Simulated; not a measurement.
# What PBE and HSE06 cost for Hf4Si4O15

The system is a supercell of composition Hf4Si4O15 with a charge of −1 per cell. A run at the HSE06 level (23 atoms, 1×1×1 shifted k mesh) needed 50 s, on 8 threads of an AMD EPYC 7R43 (Zen 3), building on an earlier run.

Cell: 23 atoms, edges of 6.647, 6.647 and 6.015 Å, angles of 90°, 11.55 Å³ per atom. Single points with forces, computed with an electronic-structure code. Settings: a 1×1×1 shifted k mesh; spin-polarised; total moment held. Each run used 8 threads of an AMD EPYC 7R43 (Zen 3).

| Method | Basis | Gap (eV) | Largest force (eV/Å) | Net moment (μB) | Wall time | Notes |
| --- | --- | --- | --- | --- | --- | --- |
| PBE | PAW (an earlier set), 550 eV | 0.55 | 0.018 | 1.00 | 6.7 s |  |
| r²SCAN | PAW (an earlier set), 500 eV | 0.88 | 0.472 | 1.00 | 11 s |  |
| HSE06 | PAW (an earlier set), 420 eV | 1.60 | 0.553 | 1.00 | 50 s | started from an earlier run; also populations, field gradients and analysis of states |

No ratio to PBE is drawn for r²SCAN or HSE06, since the runs differ in settings. At one k point in this cell, the results of HSE06 may be off.

The HSE06 run was launched with `dft run input.yaml --threads 8 --pin off --max-ram 18841MiB --backend cpu --events-out ev --progress --plain --runs-dir out`.

Times are wall-clock times, each measured once on a host shared with other jobs, which makes it rough. The program was a development build of December 2026, and later builds may differ in speed. With spin, its times can include a search for a lower state. Gaps lie between the cell's highest filled and lowest empty level on the k mesh. The 1×1×1 mesh is coarse, and a denser one would cost more. Results belong to these settings; their convergence is not shown here.
